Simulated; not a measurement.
# The cost of calculations on BSi2H3F

BSi2H3F has 7 atoms, and is taken here with a charge of −1 and with spin multiplicity 3, which need not be its ground state. A run at the PBE0/def2-TZVPD level (190 basis functions) finished in 8.1 s, on 2 threads of an Intel Xeon 6975P-C (Granite Rapids). Every run below took under ten seconds.

Neighbour distances include: Si–Si 2.21 Å, Si–F 1.70 Å, B–Si 1.94 to 2.03 Å, Si–H 1.51 to 1.74 Å. Single point, computed with an electronic-structure code. Settings: def2-TZVPD (190 functions); unrestricted. PBE0 took 8.1 s on 2 threads of an Intel Xeon 6975P-C (Granite Rapids). Result: energy −705.13503 hartree.

Another geometry was used too. Neighbour distances include: Si–Si 2.22 Å, Si–F 1.70 Å, B–Si 1.94 to 2.03 Å, Si–H 1.51 to 1.74 Å. Single point, computed with an electronic-structure code. Settings: def2-SVPD (115 functions); unrestricted; no search from other starts. r²SCAN-D4 took 2.2 s on 2 threads of an Intel Xeon 6975P-C (Granite Rapids). Result: energy −705.05717 hartree.

The highest filled level lies above zero in at least one run, where the extra charge is then held only by the finite basis.

The PBE0/def2-TZVPD run was launched with `dft run input.yaml --threads 2 --pin off --max-ram 4350MiB --events-out events.jsonl --progress --plain --runs-dir runs`.

Each time is the wall time of a single run on a shared host, where other jobs can slow it. The times of the program are those of a development build of December 2026. Unless noted, its times include a search for a lower state from other starts. The results hold for the settings shown, and need not be converged.
